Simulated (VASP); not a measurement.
# AlN (F-43m) in VASP: notebook

Runs on AlN. Level: PBEsol. Tasks: elastic constants, phonons.

Everything below comes from runs of VASP 6.6.1. Logs are shortened: lines on timing, memory, paths and dates and some standing lists are left out, and cuts for length are marked.

## Step 1: The crystal as given

Symmetry: F-43m, No. 216, cubic system. Conventional cell: a = 4.330 Å, b = 4.330 Å, c = 4.330 Å, α = 90.00°, β = 90.00°, γ = 90.00°. Around Al (site symmetry -43m) lie 4 N at 1.87 Å. N (site symmetry -43m) is surrounded by 4 Al at 1.87 Å.

Measurements of this composition are mostly on another form, of space group No. 186.

## Step 2: Elastic constants, PBEsol

File INCAR:

```
ALGO     = Normal         # electronic algorithm
EDIFF    = 1E-8           # SCF threshold, eV
ENCUT    = 600            # plane-wave cutoff, eV
GGA      = PS             # functional
IBRION   = 6              # ionic algorithm
ISIF     = 3              # what is computed and relaxed
ISMEAR   = 0              # smearing method
LASPH    = T              # aspherical terms in the spheres
LCHARG   = T              # write CHGCAR
LREAL    = F              # projectors in reciprocal space
LWAVE    = F              # write WAVECAR
NELM     = 60             # most SCF steps
NFREE    = 2            
NSW      = 1              # ionic steps
POTIM    = 0.015          # step
PREC     = Accurate       # precision mode
SIGMA    = 0.01           # smearing width, eV
```

File KPOINTS:

```
k-points
0
Gamma
  10 10 10
```

File POSCAR:

```
AlN
1.0
    0.0000000000      2.1650432532      2.1650432532
    2.1650432532      0.0000000000      2.1650432532
    2.1650432532      2.1650432532      0.0000000000
Al N
1 1
Direct
    0.0000000000      0.0000000000      0.0000000000
    0.7500000000      0.7500000000      0.7500000000
```

Potentials or basis: VASP PAW PBE potentials, release 64 (Al, N).

Command:

```sh
$ cat potpaw_PBE.64/Al/POTCAR potpaw_PBE.64/N/POTCAR > POTCAR
$ mpirun -np 1 vasp_std > vasp.out
```

OUTCAR:

```text
EDIFF = 1E-8
   ENCUT = 600
   GGA = PS
   IBRION = 6
   ISIF = 3
   ISMEAR = 0
   LASPH = T
   LREAL = F
   NELM = 60
   NFREE = 2
   NSW = 1
   POTIM = 0.015
   PREC = Accurate

 ion  position               nearest neighbor table
   1  0.000  0.000  0.000-   2 1.87   2 1.87   2 1.87   2 1.87
   2  0.750  0.750  0.750-   1 1.87   1 1.87   1 1.87   1 1.87

  LATTYP: Found a face centered cubic cell.
 ALAT       =     4.3300865064

  Lattice vectors:

 A1 = (   0.0000000000,   2.1650432532,   2.1650432532)
 A2 = (   2.1650432532,   0.0000000000,   2.1650432532)
 A3 = (   2.1650432532,   2.1650432532,   0.0000000000)

Analysis of symmetry for initial positions (statically):
=====================================================================
 Subroutine PRICEL returns:
 Original cell was already a primitive cell.

 Routine SETGRP: Setting up the symmetry group for a
 face centered cubic supercell.

 Subroutine GETGRP returns: Found 24 space group operations
 (whereof 24 operations were pure point group operations)
 out of a pool of 48 trial point group operations.

The static configuration has the point symmetry T_d .

Analysis of symmetry for dynamics (positions and initial velocities):
=====================================================================
 Subroutine PRICEL returns:
 Original cell was already a primitive cell.

 Routine SETGRP: Setting up the symmetry group for a
 face centered cubic supercell.

 Subroutine GETGRP returns: Found 24 space group operations
 (whereof 24 operations were pure point group operations)
 out of a pool of 48 trial point group operations.

The dynamic configuration has the point symmetry T_d .

 Subroutine INISYM returns: Found 24 space group operations
 (whereof 24 operations are pure point group operations),
 and found     1 'primitive' translations

[... 599 lines left out ...]
      1      -6.8761      2.00000
      2       1.8989      2.00000
      3       4.3686      2.00000
      4       4.6901      2.00000
      5      10.9870      0.00000
      6      15.6999      0.00000
      7      18.6259      0.00000
      8      20.8940      0.00000

 [... further k-points ...]

------------------------ aborting loop because EDIFF is reached ----------------------------------------

  FORCE on cell =-STRESS in cart. coord.  units (eV):
  Direction    XX          YY          ZZ          XY          YZ          ZX
  --------------------------------------------------------------------------------------
  -------------------------------------------------------------------------------------
  Total        0.8745636      0.8809884      0.8809884      0.0000000     -0.1630125      0.0000000
  in kB       69.0354625     69.5426218     69.5426218      0.0000000    -12.8677245      0.0000000
  external PRESSURE =      69.3735687 kB  Pullay stress =       0.0000000 kB
[... 17 lines left out ...]
  FREE ENERGIE OF THE ION-ELECTRON SYSTEM (eV)
  ---------------------------------------------------
  free  energy   TOTEN  =       -15.5964492552 eV

  energy  without entropy=      -15.5964492552  energy(sigma->0) =      -15.59644926

 INTERNAL STRAIN TENSORS FROM STRAINED CELLS
 ============================================

 INTERNAL STRAIN TENSOR FOR ION    1 for displacements in x,y,z  (eV/Angst):
          X           Y           Z          XY          YZ          ZX
  --------------------------------------------------------------------------------
  x     0.00000    -0.00000    -0.00000     0.00000   -10.87596    -0.00000
  y    -0.00000    -0.00000    -0.00000     0.00000    -0.00000   -10.87334
  z    -0.00000    -0.00000    -0.00000   -10.87410    -0.00000     0.00000

 INTERNAL STRAIN TENSORS FROM DISPLACED ATOMS
 ============================================

 INTERNAL STRAIN TENSOR FOR ION    1 for displacements in x,y,z  (eV/Angst):
          X           Y           Z          XY          YZ          ZX
  --------------------------------------------------------------------------------
  x     0.00000     0.00000     0.00000     0.00000   -10.86867     0.00000
  y     0.00000     0.00000     0.00000     0.00000     0.00000   -10.86867
  z     0.00000     0.00000     0.00000   -10.86867     0.00000     0.00000

 INTERNAL STRAIN TENSOR FOR ION    2 for displacements in x,y,z  (eV/Angst):
          X           Y           Z          XY          YZ          ZX
  --------------------------------------------------------------------------------
  x    -0.00000     0.00000     0.00000     0.00000    10.86545     0.00000
  y     0.00000    -0.00000     0.00000     0.00000     0.00000    10.86545
  z     0.00000     0.00000    -0.00000    10.86545     0.00000     0.00000

 Eigenvectors and eigenvalues of the dynamical matrix
 ----------------------------------------------------

   1 f  =   20.482968 THz   128.698285 2PiTHz  683.238274 cm-1    84.710712 meV
             X         Y         Z           dx          dy          dz
      0.000000  0.000000  0.000000     0.230644    0.537090    0.000000
      3.247565  3.247565  3.247565    -0.320161   -0.745544    0.000000
[... 21 lines left out ...]
   6 f/i=    0.000522 THz     0.003283 2PiTHz    0.017426 cm-1     0.002161 meV
             X         Y         Z           dx          dy          dz
      0.000000  0.000000  0.000000     0.001041   -0.811378    0.001477
      3.247565  3.247565  3.247565     0.000750   -0.584517    0.001064

--------------------------------------------------------------------------------------------------------

 ELASTIC MODULI CONTR FROM IONIC RELAXATION (kBar)
 Direction    XX          YY          ZZ          XY          YZ          ZX
 --------------------------------------------------------------------------------
 XX          -0.0000      0.0000      0.0000     -0.0000      0.0000     -0.0000
 YY           0.0000     -0.0000      0.0000     -0.0000     -0.0000      0.0000
 ZZ           0.0000      0.0000     -0.0000      0.0000     -0.0000     -0.0000
 XY          -0.0000     -0.0000      0.0000   -589.1005      0.0000      0.0000
 YZ           0.0000     -0.0000     -0.0000      0.0000   -589.1005      0.0000
 ZX          -0.0000      0.0000     -0.0000      0.0000      0.0000   -589.1005
 --------------------------------------------------------------------------------

 TOTAL ELASTIC MODULI (kBar)
 Direction    XX          YY          ZZ          XY          YZ          ZX
 --------------------------------------------------------------------------------
 XX        3042.3772   1802.1087   1802.1087     -0.0000     -0.0000     -0.0000
 YY        1802.1087   3042.3772   1802.1087     -0.0000     -0.0000      0.0000
 ZZ        1802.1087   1802.1087   3042.3772     -0.0000     -0.0000      0.0000
 XY          -0.0000     -0.0000     -0.0000   1859.8853      0.0000      0.0000
 YZ          -0.0000     -0.0000     -0.0000      0.0000   1859.8853      0.0000
 ZX          -0.0000      0.0000      0.0000      0.0000      0.0000   1859.8853
 --------------------------------------------------------------------------------
```

stdout:

```text
POSCAR found type information on POSCAR AlN
 POSCAR found :  2 types and       2 ions
 scaLAPACK will be used
 -----------------------------------------------------------------------------
|                                                                             |
|                                                                             |
|     You enforced a specific xc type in the INCAR file but a different       |
|     I HOPE YOU KNOW WHAT YOU ARE DOING!                                     |
[... 32 lines left out ...]
 Finite differences progress:
 bond charge predicted
 Finite differences progress:
 bond charge predicted
 Finite differences progress:
 bond charge predicted
 Finite differences progress:
 bond charge predicted
 Finite differences progress:
 bond charge predicted
 Finite differences progress:
 bond charge predicted
 Finite differences progress:
```

It took 92 s on 1 thread of Intel Xeon 6975P-C (Granite Rapids), shared host; peak memory 0.25 GiB.

What came out:

```yaml
Elastic_constants_C11_C12_C44: 311, 187, 186 GPa
Voigt_bulk_modulus: 228 GPa
Highest_phonon_frequency_at_Γ_LO-TO_splitting_left_out: 683 cm⁻¹
```

Phonon frequencies in cm⁻¹ (negative: imaginary):
```csv
q point,frequencies
"(0.000, 0.000, 0.000)",0 0 0 683 683 683
```

Elastic tensor in Voigt notation (GPa, in the Cartesian axes of the cell as first typed):
```
311 187 187   0   0   0
187 311 187   0   0   0
187 187 311   0   0   0
  0   0   0 186   0   0
  0   0   0   0 186   0
  0   0   0   0   0 186
```

Clamped-ion elastic tensor (GPa):
```
311 187 187   0   0   0
187 311 187   0   0   0
187 187 311   0   0   0
  0   0   0 245   0   0
  0   0   0   0 245   0
  0   0   0   0   0 245
```

Pressure term: the cell is under a pressure of 6.9 GPa, the mean of the first three numbers on OUTCAR's first "in kB" line. That line isn't among those quoted here. By convention, VASP's IBRION = 6 tables give the curvature of the energy in logarithmic strain, while the moduli and stability follow from the slopes of stress against strain. In a stressed cell the two differ by the pressure in the nine constants of the upper-left block (C11, C12, …, C33). So 6.9 GPa was added to those nine, and the others, such as C44, are unchanged. That makes C11 311 GPa in place of 304, and the Voigt bulk modulus 228 GPa in place of 222. The table in the OUTCAR excerpt is as VASP printed it.

Caveat: the cell is under stress, which shifts elastic constants; the PAW data sets were made with another functional, which shifts forces and pressure a little.

[end of part 1 of 2]
